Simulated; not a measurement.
CHClOSi: results and run times by method

CHClOSi (SMILES [O-][SiH]=[C]Cl) has 5 atoms, and is taken here with a charge of −1 and with spin multiplicity 2. A run at the r²SCAN-D4/def2-SVPD level (102 basis functions) finished in 3.9 s, on 2 threads of an Arm Neoverse V1. Every run below took under ten seconds.

Neighbour distances: C–Cl 1.80 Å, Si–O 1.53 Å, Si–C 1.83 Å, Si–H 1.50 Å. Single points, run with an electronic-structure code. Settings: unrestricted. Each run used 2 threads of an Arm Neoverse V1.

Method     Basis                      Energy (hartree)  Wall time  Notes
r²SCAN-D4  def2-SVPD (102 functions)  −863.16722        3.9 s      no search from other starts
HF         STO-3G (29 functions)      −851.73295        0.30 s

No cost ratio is given, since the runs differ in settings. ⟨S²⟩ of the unrestricted determinant reaches 1.19, against 0.75 for a pure spin state.

The r²SCAN-D4/def2-SVPD run was launched with:
    dft run input.yaml --threads 2 --pin off --max-ram 4350MiB --events-out events.jsonl --progress --plain --runs-dir runs

Times are wall-clock times, each measured once on a host shared with other jobs, which makes it rough. The times of the program are those of a development build of December 2026. Unless noted, its times include a search for a lower state from other starts. The results hold for the settings shown, and need not be converged.
